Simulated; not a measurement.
# GaH3O3: results and run times by method

GaH3O3 has 7 atoms, and is taken here as neutral and with spin multiplicity 1. A run at the CCSD(T)/def2-TZVPP level (183 basis functions) needed 55 s, on 4 threads of an Arm Neoverse V1, building on an earlier run. Every run below took under a minute.

Neighbour distances: Ga–O 1.80 to 2.22 Å, O–O 1.51 Å, Ga–H 1.56 Å, O–H 0.97 to 0.98 Å. Single points, computed with an electronic-structure code. Settings: no search from other starts; started from an earlier run. Each run used 4 threads of an Arm Neoverse V1.

| Method | Basis | Energy (hartree) | Correlation energy (hartree) | HOMO–LUMO gap (eV) | Dipole (D) | Wall time | Notes |
| --- | --- | --- | --- | --- | --- | --- | --- |
| PBE-D4 | def2-TZVP (159 functions) | −2151.86273 | – | 4.06 | 3.18 | 1.2 s | also forces |
| r²SCAN-D4 | def2-TZVP (159 functions) | −2152.26233 | – | 4.77 | – | 2.3 s |  |
| LC-ωPBE | def2-TZVP (159 functions) | −2151.99464 | – | 12.09 | – | 1.5 s |  |
| PBE0-D4 | def2-TZVP (159 functions) | −2151.88522 | – | 7.01 | – | 1.5 s |  |
| ωB97M-V | def2-TZVP (159 functions) | −2152.20757 | – | 11.30 | – | 4.9 s |  |
| CCSD(T) | def2-TZVPP (183 functions) | −2150.61946 | −1.00128 | – | – | 55 s | 12 frozen orbitals |

No ratio to PBE-D4/def2-TZVP is drawn for the higher levels, since the runs differ in settings.

The CCSD(T)/def2-TZVPP run was launched with `dft run in.yaml --threads 4 --pin off --events-out ev --progress --plain --max-ram 3916MiB`.

Times are wall-clock times, each measured once on a shared host, where other jobs can slow it. The times of the program are those of a development build of December 2026. The results hold for the settings shown, and need not be converged.
